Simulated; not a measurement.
# CHSi at 2 levels of theory: results, times and hardware

CHSi (SMILES C#[Si-]) has 3 atoms, and is taken here with a charge of −1 and with spin multiplicity 3, which need not be its ground state. A run at the CCSD(T)/def2-TZVPPD level (102 basis functions) finished in 12 s, on 1 thread of an Intel Xeon Platinum 8375C (Ice Lake). Every run below took under a minute.

Neighbour distances: Si–C 1.78 Å, C–H 1.11 Å. Single points, computed with an electronic-structure code. Settings: unrestricted. Each one ran with 1 thread of an Intel Xeon Platinum 8375C (Ice Lake).
- PBE0 (def2-TZVPD, 89 functions; also forces): 4.2 s; energy −327.89779 hartree
- CCSD(T) (def2-TZVPPD, 102 functions; 6 frozen orbitals): 12 s; energy −327.53450 hartree, correlation energy −0.27268 hartree

No ratio is drawn from the two times, since the runs differ in settings. The highest filled level lies above zero in at least one run, where the extra charge is then held only by the finite basis. ⟨S²⟩ of the unrestricted determinant reaches 2.45, against 2.00 for a pure spin state. The T1 diagnostic reaches 0.077, so coupled cluster is less dependable here than usual.

The CCSD(T)/def2-TZVPPD run was launched with `dft run input.yaml --threads 1 --pin off --max-ram 2610MiB --events-out events.jsonl --progress --plain --runs-dir runs`.

Times are wall-clock times, each measured once on a host shared with other jobs, which makes it rough. The times of the program are those of a development build of December 2026. Unless noted, its times include a search for a lower state from other starts. Results belong to these settings; their convergence is not shown here.
